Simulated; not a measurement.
# The cost of calculations on C6H6BBr

C6H6BBr (SMILES BrC1=CBC=CC=C1) has 14 atoms, and is taken here as neutral and with spin multiplicity 1. A run at the CCSD(T)/def2-SVP level (160 basis functions) finished in 67 s, on 4 threads of an Arm Neoverse V1. Every run below took under five minutes.

Neighbour distances include: C–Br 1.93 Å, C–C 1.38 to 1.43 Å, B–C 1.53 Å, C–H 1.10 to 1.11 Å. Single points, run with an electronic-structure code. Each one ran with 4 threads of an Arm Neoverse V1.
- MP2 (def2-TZVPP, 349 functions; 16 frozen orbitals): 16 s; energy −2829.17049 hartree, correlation energy −1.32154 hartree
- CCSD(T) (def2-SVP, 160 functions; 16 frozen orbitals): 67 s; energy −2828.44718 hartree, correlation energy −1.18940 hartree

No cost ratio is given, since the runs differ in settings.

Another geometry was used too. Neighbour distances include: C–Br 1.94 Å, C–C 1.36 to 1.41 Å, B–C 1.52 to 1.53 Å, C–H 1.08 to 1.09 Å. Single point, computed with an electronic-structure code. Settings: def2-SVP (160 functions); no search from other starts. r²SCAN-D4 took 2.6 s on 4 threads of an Arm Neoverse V1. Result: energy −2830.56075 hartree.

The CCSD(T)/def2-SVP run was launched with `dft run input.yaml --threads 4 --pin off --max-ram 7830MiB --events-out events.jsonl --progress --plain --runs-dir runs`.

Times are wall-clock times, each measured once on a host shared with other jobs, which makes it rough. The times of the program are those of a development build of December 2026. Unless noted, its times include a search for a lower state from other starts. The results hold for the settings shown, and need not be converged.
